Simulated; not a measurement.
# Au2S2: results and run times by method

Au2S2 has 4 atoms, and is taken here as neutral and with spin multiplicity 3, which need not be its ground state. A run at the PBE0-D4/def2-TZVPD level (178 basis functions) needed 7.5 s, on 4 threads of an Arm Neoverse V1. Every run below took under a minute.

Neighbour distances: Au–S 2.25 to 2.29 Å. Single points, computed with an electronic-structure code. Settings: def2-TZVPD (178 functions); unrestricted; no search from other starts; core potential. Each run used 4 threads of an Arm Neoverse V1.
- PBE-D4 (started from an earlier run): 4.3 s; energy −1067.68186 hartree
- r²SCAN-D4 (started from an earlier run): 11 s; energy −1067.99107 hartree
- PBE0-D4: 7.5 s; energy −1067.63087 hartree

No ratio to PBE-D4 is drawn for r²SCAN-D4 or PBE0-D4, because of different settings or a start from an earlier run.

The PBE0-D4 run was launched with `dft run in.yaml --threads 4 --pin off --events-out ev --progress --plain --max-ram 3916MiB`.

Times are wall-clock times, each measured once on a host shared with other jobs, which makes it rough. The times of the program are those of a development build of December 2026. Results belong to these settings; their convergence is not shown here.
